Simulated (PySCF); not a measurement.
# C8H9BGeO2S at 2 levels of theory: results, times and hardware

C8H9BGeO2S (SMILES OB(O)c1ccc2s[c]([GeH3])cc2c1) has 22 atoms, and is taken here as neutral and with spin multiplicity 1. A run at the B3LYP/def2-SVP level (249 basis functions) needed 28 s in PySCF, on 1 thread of an AMD EPYC 7B13 (Zen 3). Every run below took under a minute.

Neighbour distances include: Ge–C 1.93 Å, C–S 1.74 to 1.75 Å, B–O 1.36 Å, C–C 1.35 to 1.43 Å. Single points, run with PySCF 2.14.0 (with in-house routines). Settings: density fitting. Each one ran with 1 thread of an AMD EPYC 7B13 (Zen 3).
- B3LYP (def2-SVP, 249 functions): 28 s; energy −2960.19952 hartree, HOMO–LUMO gap 5.09 eV, dipole 3.48 D
- PBE0 (6-31G*, 222 functions): 23 s; energy −2959.59542 hartree, HOMO–LUMO gap 5.51 eV, dipole 3.67 D

No ratio is drawn from the two times, since the runs differ in settings.

Each time is the wall time of a single run on a shared host, where other jobs can slow it. Results belong to these settings; their convergence is not shown here.
